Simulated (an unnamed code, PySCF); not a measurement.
# C9H6N2 at 2 levels of theory: results, times and hardware

C9H6N2 has 17 atoms, and is taken here with a charge of +1 and with spin multiplicity 2. A run at the MP2/cc-pVDZ level (184 basis functions) needed 6.0 s in PySCF, on 8 threads of an Intel Xeon 6975P-C (Granite Rapids).

Neighbour distances: C–N 1.17 to 1.40 Å, C–C 1.22 to 1.46 Å, C–H 1.09 to 1.11 Å. Single point, run with the unnamed code. Settings: def2-SVPD (268 functions); unrestricted; PBE0. Result: energy −454.71580 hartree.

Another geometry was used too. Neighbour distances: C–N 1.15 to 1.38 Å, C–C 1.20 to 1.44 Å, C–H 1.08 to 1.09 Å. Single point, run with PySCF 2.14.0. Settings: cc-pVDZ (184 functions); unrestricted. MP2 (11 frozen orbitals) took 6.0 s on 8 threads of an Intel Xeon 6975P-C (Granite Rapids). Result: energy −454.16582 hartree, correlation energy −1.36043 hartree.

⟨S²⟩ of the unrestricted determinant reaches 1.32, against 0.75 for a pure spin state.

The MP2/cc-pVDZ run was launched with `OMP_NUM_THREADS=8 python calc.py`.

Times are wall-clock times, each measured once on a shared host, where other jobs can slow it. The unnamed code was a development build of December 2026. Results belong to these settings; their convergence is not shown here.
